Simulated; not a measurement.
# C5H6N2S: results and run times by method

C5H6N2S (SMILES C=Cc1cncn1S) has 14 atoms, and is taken here as neutral and with spin multiplicity 1. A run at the CCSD(T)/def2-SVP level (146 basis functions) finished in 42 s, on 2 threads of an Intel Xeon Platinum 8488C (Sapphire Rapids).

Neighbour distances include: N–S 1.72 Å, C–N 1.31 to 1.40 Å, C–C 1.35 to 1.45 Å, S–H 1.36 Å. Single points, computed with an electronic-structure code. Each one ran with 2 threads of an Intel Xeon Platinum 8488C (Sapphire Rapids).
- MP2 (def2-TZVPP, 343 functions; 12 frozen orbitals): 18 s; energy −700.69947 hartree, correlation energy −1.37017 hartree
- CCSD(T) (def2-SVP, 146 functions; 12 frozen orbitals): 42 s; energy −700.06470 hartree, correlation energy −1.21032 hartree

No cost ratio is given, since the runs differ in settings.

Another geometry was used too. Neighbour distances include: N–S 1.70 Å, C–N 1.30 to 1.39 Å, C–C 1.33 to 1.44 Å, S–H 1.35 Å. Single point, computed with an electronic-structure code. Settings: def2-SVP (146 functions); no search from other starts. r²SCAN-D4 took 2.2 s on 2 threads of an Intel Xeon Platinum 8488C (Sapphire Rapids). Result: energy −701.24415 hartree, HOMO–LUMO gap 3.82 eV.

The CCSD(T)/def2-SVP run was launched with `dft run input.yaml --threads 2 --pin off --max-ram 5220MiB --events-out events.jsonl --progress --plain --runs-dir runs`.

Times are wall-clock times, each measured once on a host shared with other jobs, which makes it rough. The program was a development build of December 2026, and later builds may differ in speed. Unless noted, its times include a search for a lower state from other starts. Results belong to these settings; their convergence is not shown here.
